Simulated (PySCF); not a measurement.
# The cost of calculations on C7H7NO

C7H7NO (SMILES C#CC#CC(C)NC=O) has 16 atoms, and is taken here as neutral and with spin multiplicity 1. An NMR calculation at the PBE0/pcSseg-1 level (188 basis functions) needed 28 s in PySCF, on 1 thread of an Arm Neoverse V1. Every run below took under a minute.

Neighbour distances include: C–O 1.20 Å, C–N 1.34 to 1.46 Å, C–C 1.20 to 1.53 Å, N–H 1.01 Å. NMR calculations, run with PySCF 2.14.0 (with in-house routines). Settings: density fitting. Each run used 1 thread of an Arm Neoverse V1.

| Method | Basis | Mean C shielding (ppm) | Mean H shielding (ppm) | HOMO–LUMO gap (eV) | Wall time | Notes |
| --- | --- | --- | --- | --- | --- | --- |
| PBE0 | pcSseg-1 (188 functions) | 111.9 | 28.30 | 6.47 | 28 s | also field gradients |
| ωB97X | IGLO-II (240 functions) | 117.0 | 28.95 | 10.86 | 44 s |  |

No ratio is drawn from the two times, since the runs differ in settings.

Times are wall-clock times, each measured once on a host shared with other jobs, which makes it rough. The results hold for the settings shown, and need not be converged.
